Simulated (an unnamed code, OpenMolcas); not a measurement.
# Timings for C3H2Cl: PBE, CCSD(T) and more

C3H2Cl (SMILES Clc1c[cH+]1) has 6 atoms, and is taken here with a charge of +1 and with spin multiplicity 1. A run at the CCSD(T)/def2-TZVPP level (163 basis functions) took 23 s in the unnamed code, on 2 threads of an Arm Neoverse V2.

Neighbour distances: C–Cl 1.62 Å, C–C 1.35 to 1.37 Å, C–H 1.08 Å. Single points, computed with the unnamed code. Settings: def2-TZVPP (163 functions). Each run used 2 threads of an Arm Neoverse V2.

| Method | Energy (hartree) | Correlation energy (hartree) | HOMO–LUMO gap (eV) | Wall time | Notes |
| --- | --- | --- | --- | --- | --- |
| PBE-D4 | −575.05601 | – | – | 1.4 s |  |
| r²SCAN-D4 | −575.28771 | – | – | 3.1 s |  |
| B3LYP-D4 | −575.40751 | – | – | 2.3 s |  |
| PBE0-D4 | −575.09964 | – | 7.47 | 2.1 s |  |
| ωB97M-V | −575.32251 | – | – | 6.0 s |  |
| CCSD(T) | −574.63739 | −0.66764 | – | 23 s | 8 frozen orbitals |

With matching settings and hardware, r²SCAN-D4 took about 2.1 times as long as PBE-D4, ωB97M-V about 4.1 times and CCSD(T) about 16 times.

Another geometry was used too. Neighbour distances: C–Cl 1.60 Å, C–C 1.36 to 1.40 Å, C–H 1.07 Å. Single points with forces, run with OpenMolcas 26.06. Settings: def2-SVP (70 functions). Each one ran with 1 thread of an Intel Xeon 6975P-C (Granite Rapids).

| Method | Energy (hartree) | HOMO–LUMO gap (eV) |
| --- | --- | --- |
| SVWN5 | −572.54867 | 4.74 |
| HF | −573.67171 | 15.04 |
| PBE0 | −574.80795 | 7.39 |

The CCSD(T)/def2-TZVPP run was launched with `dft run in.yaml --threads 2 --pin off --events-out ev --progress --plain --max-ram 4352MiB`.

Each time is the wall time of a single run on a host shared with other jobs, which makes it rough. The unnamed code was a development build of December 2026, and later builds may differ in speed. Unless noted, its times include a search for a lower state from other starts. The results hold for the settings shown, and need not be converged.
